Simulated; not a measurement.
The cost of calculations on TlGaBr2

The system is a crystal of composition TlGaBr2. A run at the r²SCAN level (4 atoms, 6×6×6 k mesh) finished in 7.7 s, on 1 thread of an Intel Xeon 6975P-C (Granite Rapids). Every run below took under ten seconds.

Cell: 4 atoms, space group R-3m, edges of 8.021 Å, angles of 33.6°, 35.16 Å³ per atom. Single points, computed with an electronic-structure code. Settings: a 6×6×6 k mesh; no spin polarisation. Each run used 1 thread of an Intel Xeon 6975P-C (Granite Rapids).

Method  Basis        Gap (eV)  Pressure (GPa)  Largest force (eV/Å)  Wall time  Notes
PBE     PAW, 420 eV  1.91      –               –                     9.8 s      started from an earlier run; also bands on a path
r²SCAN  PAW, 500 eV  2.20      −0.7            0.013                 7.7 s      also forces and stress

No cost ratio is given, since the runs differ in settings.

The r²SCAN run was launched with:
    dft run input.yaml --threads 1 --pin off --max-ram 2560MiB --backend cpu --events-out ev --progress --plain --runs-dir out

Times are wall-clock times, each measured once on a shared host, where other jobs can slow it. The program was a development build of December 2026, and later builds may differ in speed. Gaps are read on the k mesh, which can miss the band edges. Results belong to these settings; their convergence is not shown here.
